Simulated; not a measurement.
# C3H7FSn: results and run times by method

C3H7FSn has 12 atoms, and is taken here as neutral and with spin multiplicity 1. A run at the CCSD(T)/def2-TZVPP level (272 basis functions) took 10 min, on 4 threads of an AMD EPYC.

Neighbour distances include: Sn–C 2.19 to 2.62 Å, C–F 1.32 Å, C–C 1.34 Å, Sn–H 1.78 Å. Single points, computed with an electronic-structure code. Settings: core potential. Each run used 4 threads of an AMD EPYC.

| Method | Basis | Energy (hartree) | Correlation energy (hartree) | HOMO–LUMO gap (eV) | Dipole (D) | Wall time | Notes |
| --- | --- | --- | --- | --- | --- | --- | --- |
| PBE-D4 | def2-TZVPP (272 functions) | −432.45856 | – | 2.63 | 1.86 | 6.5 s | also forces |
| r²SCAN-D4 | def2-TZVPP (272 functions) | −432.67831 | – | 2.94 | 2.00 | 10 s | also forces |
| B3LYP-D4 | def2-TZVPP (272 functions) | −432.81073 | – | 3.93 | 2.05 | 12 s | also forces |
| PBE0-D4 | def2-TZVPP (272 functions) | −432.47878 | – | 4.29 | – | 8.0 s |  |
| ωB97X-V | def2-TZVPP (272 functions) | −432.61777 | – | 8.29 | – | 15 s |  |
| B2PLYP | def2-TZVPP (272 functions) | −432.33357 | – | – | – | 15 s | 8 frozen orbitals |
| MP2 | def2-QZVPP (520 functions) | −431.86360 | −1.35911 | – | – | 68 s | 8 frozen orbitals |
| CCSD(T) | def2-TZVPP (272 functions) | −431.65277 | −1.15972 | – | – | 10 min | 8 frozen orbitals |

On like hardware and at like settings, r²SCAN-D4/def2-TZVPP took about 1.5 times as long as PBE-D4/def2-TZVPP, and B3LYP-D4/def2-TZVPP about 1.8 times. No ratio to PBE-D4/def2-TZVPP is drawn for the other higher levels, since the runs differ in settings.

The CCSD(T)/def2-TZVPP run was launched with `dft run in.yaml --threads 4 --pin off --events-out ev --progress --plain --max-ram 10444MiB`.

Each time is the wall time of a single run on a shared host, where other jobs can slow it. The program was a development build of December 2026, and later builds may differ in speed. Unless noted, its times include a search for a lower state from other starts. Results belong to these settings; their convergence is not shown here.
